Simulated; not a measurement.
# C4H2BrNO: results and run times by method

C4H2BrNO (SMILES N#CC=C(Br)C=O) has 9 atoms, and is taken here as neutral and with spin multiplicity 1. A run at the CCSD(T)/def2-SVP level (126 basis functions) took 27 s, on 2 threads of an Intel Xeon at 2.7 GHz. Every run below took under a minute.

Neighbour distances include: C–Br 1.87 Å, C–O 1.21 Å, C–N 1.17 Å, C–C 1.36 to 1.50 Å. Single points, run with an electronic-structure code. Each one ran with 2 threads of an Intel Xeon at 2.7 GHz.
- PBE0 (def2-SVPD, 180 functions; also forces): 8.1 s; energy −2856.57388 hartree, HOMO–LUMO gap 4.75 eV, dipole 2.58 D
- MP2 (def2-TZVPP, 262 functions; 15 frozen orbitals): 11 s; energy −2855.72708 hartree, correlation energy −1.30835 hartree
- CCSD(T) (def2-SVP, 126 functions; 15 frozen orbitals): 27 s; energy −2854.91589 hartree, correlation energy −1.14022 hartree

No ratio to PBE0/def2-SVPD is drawn for MP2/def2-TZVPP or CCSD(T)/def2-SVP, since the runs differ in settings.

Another geometry was used too. Neighbour distances include: C–Br 1.89 Å, C–O 1.20 Å, C–N 1.15 Å, C–C 1.35 to 1.48 Å. Single point, run with an electronic-structure code. Settings: def2-SVP (126 functions); no search from other starts. r²SCAN-D4 took 2.2 s on 2 threads of an Intel Xeon at 2.7 GHz. Result: energy −2857.01494 hartree.

The CCSD(T)/def2-SVP run was launched with `dft run input.yaml --threads 2 --pin off --max-ram 4350MiB --events-out events.jsonl --progress --plain --runs-dir runs`.

Each time is the wall time of a single run on a host shared with other jobs, which makes it rough. The times of the program are those of a development build of December 2026. Unless noted, its times include a search for a lower state from other starts. Results belong to these settings; their convergence is not shown here.
